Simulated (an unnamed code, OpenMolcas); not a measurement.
# The cost of calculations on CH5FOSn

CH5FOSn has 9 atoms, and is taken here with a charge of +1 and with spin multiplicity 2. A run at the CCSD(T)/def2-SVP level (93 basis functions) needed 5.7 min in the unnamed code, on 1 thread of an Arm Neoverse V1.

Neighbour distances include: Sn–F 1.93 Å, Sn–O 1.95 Å, Sn–C 2.12 Å, Sn–H 1.70 Å. Single points, run with the unnamed code. Settings: def2-SVP (93 functions); unrestricted; core potential. Hardware for each run: 1 thread of an Arm Neoverse V1.

| Method | Energy (hartree) | Correlation energy (hartree) | Wall time | Notes |
| --- | --- | --- | --- | --- |
| PBE | −429.73002 | – | 20 s |  |
| revPBE | −429.94395 | – | 20 s |  |
| r²SCAN | −429.93537 | – | 40 s |  |
| HF | −427.92513 | – | 14 s |  |
| HSE06 | −429.71977 | – | 26 s |  |
| PBE0 | −429.73066 | – | 27 s |  |
| ωB97M-V | −429.81019 | – | 4.7 min |  |
| PBE-QIDH | −429.35903 | – | 39 s | 7 frozen orbitals |
| MP2 | −428.51108 | −0.58594 | 47 s | 7 frozen orbitals |
| RPA@PBE | −428.86535 | −1.04213 | 37 s | 7 frozen orbitals |
| CCSD(T) | −428.57665 | −0.65152 | 5.7 min | 7 frozen orbitals |

No ratio to PBE is drawn for the higher levels, because of different settings or searches for a lower state. MP2 gives 90 % of the correlation energy of CCSD(T). The T1 diagnostic reaches 0.059, so coupled cluster is less dependable here than usual.

The geometry is the same as above. Single points, computed with OpenMolcas 26.06. Settings: def2-SVP (93 functions); unrestricted; core potential. Hardware for each run: 1 thread of an Intel Xeon 6975P-C (Granite Rapids).

| Method | Energy (hartree) |
| --- | --- |
| PBE | −429.73003 |
| r²SCAN | −429.93531 |
| HF | −427.92513 |
| B3LYP | −430.02697 |

The CCSD(T) run was launched with `dft run job.yaml --threads 1 --pin off --max-ram 3480MiB --events-out events.jsonl --progress --plain --runs-dir runs`.

Times are wall-clock times, each measured once on a host shared with other jobs, which makes it rough. The times of the unnamed code are those of a development build of December 2026. Unless noted, its times include a search for a lower state from other starts. The results hold for the settings shown, and need not be converged.
